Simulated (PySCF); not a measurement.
# The cost of calculations on C7H12GaN

C7H12GaN (SMILES C[NH+]([GaH3-])c1ccccc1) has 21 atoms, and is taken here as neutral and with spin multiplicity 1. An NMR calculation at the PBE0/pcSseg-1 level (237 basis functions) finished in 50 s in PySCF, on 1 thread of an Arm Neoverse V1. Every run below took under five minutes.

Neighbour distances include: Ga–N 2.18 Å, C–N 1.43 to 1.47 Å, C–C 1.39 to 1.40 Å, Ga–H 1.58 to 1.59 Å. NMR calculations, computed with PySCF 2.14.0 (with in-house routines). Settings: pcSseg-1 (237 functions); density fitting. Each one ran with 1 thread of an Arm Neoverse V1.
- PBE0 (continuum solvent, tetrahydrofuran): 50 s; mean C shielding 64.7 ppm, mean H shielding 26.07 ppm, HOMO–LUMO gap 6.53 eV
- ωB97X-D: 70 s; mean C shielding 64.0 ppm, mean H shielding 26.30 ppm, HOMO–LUMO gap 9.95 eV

No cost ratio is given, since the runs differ in settings.

Each time is the wall time of a single run on a host shared with other jobs, which makes it rough. Results belong to these settings; their convergence is not shown here.
